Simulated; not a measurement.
The cost of calculations on CHFINaSi

CHFINaSi has 6 atoms, and is taken here as neutral and with spin multiplicity 1. A run at the CCSD(T)/def2-SVP level (92 basis functions) needed 18 s, on 1 thread of an Arm Neoverse V1. Every run below took under a minute.

Neighbour distances include: Si–I 2.47 Å, Na–Si 2.83 Å, Si–F 1.70 Å, Si–C 1.69 Å. Single points, run with an electronic-structure code. Settings: core potential. Each run used 1 thread of an Arm Neoverse V1.

Method   Basis                       Energy (hartree)  Correlation energy (hartree)  Wall time  Notes
MP2      def2-TZVPP (200 functions)  −886.63517        −1.20749                      12 s       12 frozen orbitals
CCSD(T)  def2-SVP (92 functions)     −885.66671        −0.58538                      18 s       12 frozen orbitals

No cost ratio is given, since the runs differ in settings.

The CCSD(T)/def2-SVP run was launched with:
    dft run input.yaml --threads 1 --pin off --max-ram 2610MiB --events-out events.jsonl --progress --plain --runs-dir runs

Times are wall-clock times, each measured once on a host shared with other jobs, which makes it rough. The program was a development build of December 2026, and later builds may differ in speed. Unless noted, its times include a search for a lower state from other starts. Results belong to these settings; their convergence is not shown here.
